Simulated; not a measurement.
# The cost of calculations on CH3AlClSi

CH3AlClSi has 7 atoms, and is taken here with a charge of +1 and with spin multiplicity 1. A run at the CCSD(T)/def2-TZVPP level (199 basis functions) took 35 s, on 2 threads of an Arm Neoverse V2.

Neighbour distances include: Al–Cl 2.56 Å, C–Cl 1.74 Å, Si–C 1.73 Å, Si–H 1.47 Å. Single points, run with an electronic-structure code. Settings: def2-TZVPP (199 functions). Each one ran with 2 threads of an Arm Neoverse V2.
- PBE-D4: 2.1 s; energy −1031.24805 hartree
- r²SCAN-D4: 4.3 s; energy −1031.64805 hartree
- B3LYP-D4: 2.8 s; energy −1031.83611 hartree
- PBE0-D4: 3.0 s; energy −1031.33204 hartree, HOMO–LUMO gap 4.66 eV
- ωB97M-V: 9.0 s; energy −1031.69117 hartree
- CCSD(T) (16 frozen orbitals): 35 s; energy −1030.30126 hartree, correlation energy −0.58976 hartree

On like hardware and at like settings, r²SCAN-D4 took about 2.0 times as long as PBE-D4, ωB97M-V about 4.2 times and CCSD(T) about 16 times.

The CCSD(T) run was launched with `dft run in.yaml --threads 2 --pin off --events-out ev --progress --plain --max-ram 4352MiB`.

Each time is the wall time of a single run on a host shared with other jobs, which makes it rough. The program was a development build of December 2026, and later builds may differ in speed. Unless noted, its times include a search for a lower state from other starts. The results hold for the settings shown, and need not be converged.
